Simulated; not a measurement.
# What PBE and CCSD(T) cost for GeSiH4ClF

GeSiH4ClF (SMILES [F][GeH2][SiH2]Cl) has 8 atoms, and is taken here as neutral and with spin multiplicity 1. A run at the CCSD(T)/def2-TZVPP level (219 basis functions) finished in 90 s, on 4 threads of an Arm Neoverse V2. Every run below took under five minutes.

Neighbour distances include: Ge–Si 2.39 Å, Ge–F 1.75 Å, Si–Cl 2.05 Å, Ge–H 1.54 Å. Single points, run with an electronic-structure code. Each one ran with 4 threads of an Arm Neoverse V2.

| Method | Basis | Energy (hartree) | Correlation energy (hartree) | HOMO–LUMO gap (eV) | Dipole (D) | Wall time | Notes |
| --- | --- | --- | --- | --- | --- | --- | --- |
| PBE-D4 | def2-TZVPP (219 functions) | −2928.34461 | – | 5.30 | 2.29 | 2.0 s | also forces |
| r²SCAN-D4 | def2-TZVPP (219 functions) | −2928.98867 | – | 5.87 | 2.40 | 4.2 s | also forces |
| B3LYP-D4 | def2-TZVPP (219 functions) | −2929.19074 | – | 6.98 | 2.48 | 4.0 s | also forces |
| PBE0-D4 | def2-TZVPP (219 functions) | −2928.46673 | – | 7.38 | – | 2.5 s |  |
| ωB97X-V | def2-TZVPP (219 functions) | −2928.75761 | – | 11.72 | – | 7.0 s |  |
| B2PLYP | def2-TZVPP (219 functions) | −2928.41987 | – | – | – | 4.1 s | 20 frozen orbitals |
| MP2 | def2-QZVPP (406 functions) | −2926.92717 | −1.13442 | – | – | 13 s | 20 frozen orbitals |
| CCSD(T) | def2-TZVPP (219 functions) | −2926.61078 | −0.88719 | – | – | 90 s | 20 frozen orbitals |

With matching settings and hardware, r²SCAN-D4/def2-TZVPP took about 2.1 times as long as PBE-D4/def2-TZVPP, and B3LYP-D4/def2-TZVPP about 2.0 times. No ratio to PBE-D4/def2-TZVPP is drawn for the other higher levels, since the runs differ in settings.

The CCSD(T)/def2-TZVPP run was launched with `dft run in.yaml --threads 4 --pin off --events-out ev --progress --plain --max-ram 10444MiB`.

Each time is the wall time of a single run on a shared host, where other jobs can slow it. The program was a development build of December 2026, and later builds may differ in speed. Unless noted, its times include a search for a lower state from other starts. The results hold for the settings shown, and need not be converged.
